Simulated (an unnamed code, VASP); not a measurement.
What r²SCAN cost for CdS3

The system is a crystal of composition CdS3. A relaxation of cell and atoms at the r²SCAN level (4 atoms, 4×4×4 k mesh) finished in 47 s in the unnamed code, on 1 thread of an Intel Xeon at 2.7 GHz.

Starting cell: 4 atoms, space group Pm-3m, edges of 4.790 Å, angles of 90°, 27.47 Å³ per atom. Relaxation of cell and atoms, computed with the unnamed code. Settings: plane waves to 500 eV with PAW; a 4×4×4 k mesh; no spin polarisation. r²SCAN took 47 s on 1 thread of an Intel Xeon at 2.7 GHz. Result: relaxed volume 31.28 Å³/atom, no gap.

Another cell: 4 atoms, space group Pm-3m, edges of 4.201 Å, angles of 90°, 18.54 Å³ per atom. Single point, run with VASP 6.6.1. Settings: plane waves to 500 eV with PAW (Cd, S); a 12×12×12 k mesh; no spin polarisation; PBE. Result: no gap, pressure 0.2 GPa.

The r²SCAN run was launched with:
    dft run input.yaml --threads 1 --pin off --max-ram 2560MiB --backend cpu --events-out ev --progress --plain --runs-dir out

Each time is the wall time of a single run on a shared host, where other jobs can slow it. The times of the unnamed code are those of a development build of December 2026. Results belong to these settings; their convergence is not shown here.
